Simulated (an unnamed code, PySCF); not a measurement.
# Timings for AsF: PBE, CCSDT(Q) and more

AsF has 2 atoms, and is taken here with a charge of +1 and with spin multiplicity 2. A run at the CCSDT(Q)/cc-pVDZ level (41 basis functions) finished in 12 s in the unnamed code, on 1 thread of an Arm Neoverse V1.

Neighbour distances: As–F 1.74 Å. Single points, run with the unnamed code. Settings: cc-pVDZ (41 functions); unrestricted. Each run used 1 thread of an Arm Neoverse V1.

| Method | Energy (hartree) | Correlation energy (hartree) | Wall time | Notes |
| --- | --- | --- | --- | --- |
| LDA | −2331.37886 | – | 1.1 s |  |
| PBE | −2334.88928 | – | 1.4 s |  |
| r²SCAN | −2335.25488 | – | 3.6 s | also forces |
| HF | −2333.26505 | – | 0.99 s |  |
| B3LYP | −2335.35219 | – | 1.8 s |  |
| CAM-B3LYP | −2335.40871 | – | 1.5 s |  |
| ωB97M-V | −2335.16916 | – | 6.5 s | also forces |
| B2PLYP | −2334.82923 | – | 1.9 s | 15 frozen orbitals |
| MP2 | −2333.52663 | −0.26157 | 3.7 s | 15 frozen orbitals; also forces |
| RPA@PBE | −2333.65334 | −0.42610 | 1.9 s | 15 frozen orbitals |
| CCSD(T) | −2333.54708 | −0.28203 | 4.9 s | 15 frozen orbitals; also forces |
| CCSDT(Q) | −2333.54905 | −0.28399 | 12 s | 15 frozen orbitals |

No ratio to PBE is drawn for the higher levels, because of different settings or searches for a lower state. CCSDT(Q) lies 1.97 millihartree below CCSD(T).

Another geometry was used too. Neighbour distances: As–F 1.66 Å. Single points, run with PySCF 2.14.0. Settings: def2-TZVPP (79 functions); unrestricted; density fitting.

| Method | Energy (hartree) | Correlation energy (hartree) | Notes |
| --- | --- | --- | --- |
| PBE-D4 | −2334.96574 | – |  |
| r²SCAN-D4 | −2335.33457 | – |  |
| ωB97M-V | −2335.24799 | – |  |
| PBE-QIDH | −2334.63629 | – | 15 frozen orbitals |
| MP2 | −2333.80665 | −0.45504 | 10 frozen orbitals |
| CCSD(T) | −2333.82641 | −0.47480 | 10 frozen orbitals |

MP2 gives 96 % of the correlation energy of CCSD(T).

The CCSDT(Q)/cc-pVDZ run was launched with `dft run in.yaml --threads 1 --pin off --events-out ev --progress --plain --max-ram 2393MiB`.

Each time is the wall time of a single run on a host shared with other jobs, which makes it rough. The unnamed code was a development build of December 2026, and later builds may differ in speed. Unless noted, its times include a search for a lower state from other starts. The results hold for the settings shown, and need not be converged.
